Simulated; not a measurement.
What PBE and MP2 cost for Ge4O4

Ge4O4 has 8 atoms, and is taken here as neutral and with spin multiplicity 1. A run at the MP2/def2-TZVP level (316 basis functions) took 21 s, on 4 threads of an Arm Neoverse V2, building on an earlier run.

Neighbour distances: Ge–Ge 2.84 Å, Ge–O 1.63 to 1.82 Å. Single points, run with an electronic-structure code. Settings: def2-TZVP (316 functions); no search from other starts; started from an earlier run. Hardware for each run: 4 threads of an Arm Neoverse V2.

Method     Energy (hartree)  Correlation energy (hartree)  HOMO–LUMO gap (eV)  Dipole (D)  Wall time  Notes
PBE-D4     −8607.70114       –                             2.37                2.80        7.5 s      also forces
r²SCAN-D4  −8609.04881       –                             2.55                –           13 s
BHLYP-D4   −8608.99915       –                             5.53                –           19 s
PBE0-D4    −8607.85958       –                             3.92                –           21 s
ωB97M-V    −8608.70441       –                             7.73                –           35 s
MP2        −8603.06913       −1.89191                      –                   –           21 s       40 frozen orbitals

No ratio to PBE-D4 is drawn for the higher levels, since the runs differ in settings.

The MP2 run was launched with:
    dft run in.yaml --threads 4 --pin off --events-out ev --progress --plain --max-ram 4787MiB

Times are wall-clock times, each measured once on a shared host, where other jobs can slow it. The program was a development build of December 2026, and later builds may differ in speed. Results belong to these settings; their convergence is not shown here.
